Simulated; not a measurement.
# How long does HSE06 take for La15HO24?

The system is a supercell of composition La15HO24 with a charge of −2 per cell. A run at the HSE06 level (40 atoms, 1×1×1 shifted k mesh) took 53 s, on 8 threads of an Intel Xeon 6975P-C (Granite Rapids), building on an earlier run.

Cell: 40 atoms, edges of 7.881, 7.881 and 12.376 Å, angles of 90°, 90° and 120°, 16.64 Å³ per atom. Single points with forces, computed with an electronic-structure code. Settings: a 1×1×1 shifted k mesh; no spin polarisation. Hardware for each run: 8 threads of an Intel Xeon 6975P-C (Granite Rapids).

| Method | Basis | Gap (eV) | Largest force (eV/Å) | Wall time | Notes |
| --- | --- | --- | --- | --- | --- |
| LDA | PAW (an earlier set), 420 eV | 3.75 | 0.529 | 4.0 s |  |
| PBE | PAW (an earlier set), 550 eV | 3.85 | 0.021 | 5.6 s |  |
| r²SCAN | PAW (an earlier set), 500 eV | 4.25 | 0.382 | 6.0 s |  |
| HSE06 | PAW (an earlier set), 420 eV | 5.35 | 0.559 | 53 s | started from an earlier run; also populations and analysis of states |

No ratio to PBE is drawn for r²SCAN or HSE06, since the runs differ in settings. From LDA to HSE06 the gap goes from 3.75 to 5.35 eV.

The HSE06 run was launched with `dft run input.yaml --threads 8 --pin off --max-ram 18841MiB --backend cpu --events-out ev --progress --plain --runs-dir out`.

Each time is the wall time of a single run on a host shared with other jobs, which makes it rough. The program was a development build of December 2026, and later builds may differ in speed. Gaps lie between the cell's highest filled and lowest empty level on the k mesh. The 1×1×1 mesh is coarse, and a denser one would cost more. The results hold for the settings shown, and need not be converged.
